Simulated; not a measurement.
# What r²SCAN and PBE0 cost for CHFOS

CHFOS (SMILES O=C(F)S) has 5 atoms, and is taken here as neutral and with spin multiplicity 3, which need not be its ground state. A run at the PBE0/def2-TZVPD level (172 basis functions) finished in 1.7 min, on 1 thread of an Arm Neoverse V1. Every run below took under five minutes.

Neighbour distances: C–S 1.78 Å, C–F 1.35 Å, C–O 1.19 Å, S–H 1.35 Å. Single point, computed with an electronic-structure code. Settings: def2-TZVPD (172 functions); unrestricted. PBE0 took 1.7 min on 1 thread of an Arm Neoverse V1. Result: energy −611.52235 hartree.

Another geometry was used too. Neighbour distances: C–S 1.75 Å, C–F 1.35 Å, C–O 1.17 Å, S–H 1.34 Å. Single point, run with an electronic-structure code. Settings: def2-SVP (65 functions); unrestricted; no search from other starts. r²SCAN-D4 took 5.4 s on 1 thread of an Arm Neoverse V1. Result: energy −611.34616 hartree.

The PBE0/def2-TZVPD run was launched with `dft run input.yaml --threads 1 --pin off --max-ram 2610MiB --events-out events.jsonl --progress --plain --runs-dir runs`.

Each time is the wall time of a single run on a shared host, where other jobs can slow it. The times of the program are those of a development build of December 2026. Unless noted, its times include a search for a lower state from other starts. Results belong to these settings; their convergence is not shown here.
